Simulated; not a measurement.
Mg3O3 at 3 levels of theory: results, times and hardware

Mg3O3 has 6 atoms, and is taken here as neutral and with spin multiplicity 3, which need not be its ground state. A run at the PBE0-D4/def2-TZVP level (189 basis functions) needed 6.0 s, on 4 threads of an Arm Neoverse V2. Every run below took under a minute.

Neighbour distances: Mg–Mg 2.55 Å, Mg–O 1.87 to 1.96 Å, O–O 1.59 Å. Single points, computed with an electronic-structure code. Settings: def2-TZVP (189 functions); unrestricted; no search from other starts. Each one ran with 4 threads of an Arm Neoverse V2.

Method   Energy (hartree)  Wall time  Notes
PBE-D4   −825.46140        3.2 s      started from an earlier run
B97M-V   −825.84458        15 s       started from an earlier run
PBE0-D4  −825.49030        6.0 s

No ratio to PBE-D4 is drawn for B97M-V or PBE0-D4, because of different settings or a start from an earlier run.

The PBE0-D4 run was launched with:
    dft run in.yaml --threads 4 --pin off --events-out ev --progress --plain --max-ram 4787MiB

Times are wall-clock times, each measured once on a host shared with other jobs, which makes it rough. The times of the program are those of a development build of December 2026. The results hold for the settings shown, and need not be converged.
